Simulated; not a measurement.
# Timings for C2H7GeNSi: r²SCAN, CCSD(T) and more

C2H7GeNSi (SMILES N#C[SiH2][CH2][GeH3]) has 12 atoms, and is taken here as neutral and with spin multiplicity 1. A run at the CCSD(T)/def2-SVP level (127 basis functions) needed 26 s, on 2 threads of an Intel Xeon at 2.7 GHz.

Neighbour distances include: Ge–C 1.97 Å, Si–C 1.86 to 1.87 Å, C–N 1.16 Å, Ge–H 1.54 Å. Single points, run with an electronic-structure code. Each run used 2 threads of an Intel Xeon at 2.7 GHz.

| Method | Basis | Energy (hartree) | Correlation energy (hartree) | Wall time | Notes |
| --- | --- | --- | --- | --- | --- |
| MP2 | def2-TZVPP (281 functions) | −2499.52721 | −0.89870 | 14 s | 17 frozen orbitals |
| CCSD(T) | def2-SVP (127 functions) | −2498.93327 | −0.82669 | 26 s | 17 frozen orbitals |

No cost ratio is given, since the runs differ in settings.

Another geometry was used too. Neighbour distances include: Ge–C 1.97 Å, Si–C 1.87 to 1.90 Å, C–N 1.15 Å, Ge–H 1.50 Å. Single point, run with an electronic-structure code. Settings: def2-SVP (127 functions); no search from other starts. r²SCAN-D4 took 3.6 s on 2 threads of an Intel Xeon at 2.7 GHz. Result: energy −2501.08933 hartree.

The CCSD(T)/def2-SVP run was launched with `dft run input.yaml --threads 2 --pin off --max-ram 4350MiB --events-out events.jsonl --progress --plain --runs-dir runs`.

Times are wall-clock times, each measured once on a host shared with other jobs, which makes it rough. The program was a development build of December 2026, and later builds may differ in speed. Unless noted, its times include a search for a lower state from other starts. Results belong to these settings; their convergence is not shown here.
